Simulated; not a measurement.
# C2H6BrGaS at 11 levels of theory: results, times and hardware

C2H6BrGaS (SMILES C[CH2][Ga]([SH])[Br]) has 11 atoms, and is taken here as neutral and with spin multiplicity 1. A run at the CCSD(T)/def2-SVP level (140 basis functions) needed 28 s, on 4 threads of an Arm Neoverse V1. Every run below took under a minute.

Neighbour distances include: Ga–Br 2.30 Å, Ga–S 2.20 Å, Ga–C 1.96 Å, C–C 1.52 Å. Single points, computed with an electronic-structure code. Hardware for each run: 4 threads of an Arm Neoverse V1.

| Method | Basis | Energy (hartree) | Correlation energy (hartree) | HOMO–LUMO gap (eV) | Dipole (D) | Wall time | Notes |
| --- | --- | --- | --- | --- | --- | --- | --- |
| BLYP-D4 | def2-TZVPP (284 functions) | −4977.23661 | – | 4.67 | – | 4.1 s |  |
| revPBE-D4 | def2-TZVPP (284 functions) | −4976.74161 | – | 4.82 | – | 3.8 s |  |
| B97M-V | def2-TZVPP (284 functions) | −4976.24550 | – | 5.22 | – | 20 s |  |
| r²SCAN-D4 | def2-TZVPP (284 functions) | −4977.07838 | – | 5.27 | 1.91 | 9.5 s | also forces |
| CAM-B3LYP-D4 | def2-TZVPP (284 functions) | −4977.39021 | – | 8.95 | – | 9.0 s |  |
| HSE06-D4 | def2-TZVPP (284 functions) | −4976.38948 | – | 5.96 | – | 8.0 s |  |
| PBE0-D4 | def2-TZVPP (284 functions) | −4976.39838 | – | 6.73 | – | 7.5 s |  |
| PBE-QIDH | def2-TZVPP (284 functions) | −4975.65034 | – | – | – | 12 s | 25 frozen orbitals |
| MP2 | def2-TZVPP (284 functions) | −4973.60826 | −1.02730 | – | – | 8.0 s | 25 frozen orbitals |
| RPA@PBE | def2-TZVPP (284 functions) | −4974.14540 | −1.64113 | – | – | 9.5 s | 25 frozen orbitals |
| CCSD(T) | def2-SVP (140 functions) | −4972.71445 | −0.92195 | – | – | 28 s | 25 frozen orbitals |

With matching settings and hardware, PBE-QIDH/def2-TZVPP took about 2.9 times as long as BLYP-D4/def2-TZVPP, MP2/def2-TZVPP about 1.9 times and RPA@PBE/def2-TZVPP about 2.3 times. No ratio to BLYP-D4/def2-TZVPP is drawn for r²SCAN-D4/def2-TZVPP or CCSD(T)/def2-SVP, since the runs differ in settings.

The CCSD(T)/def2-SVP run was launched with `dft run in.yaml --threads 4 --pin off --events-out ev --progress --plain --max-ram 10444MiB`.

Times are wall-clock times, each measured once on a host shared with other jobs, which makes it rough. The program was a development build of December 2026, and later builds may differ in speed. Unless noted, its times include a search for a lower state from other starts. Results belong to these settings; their convergence is not shown here.
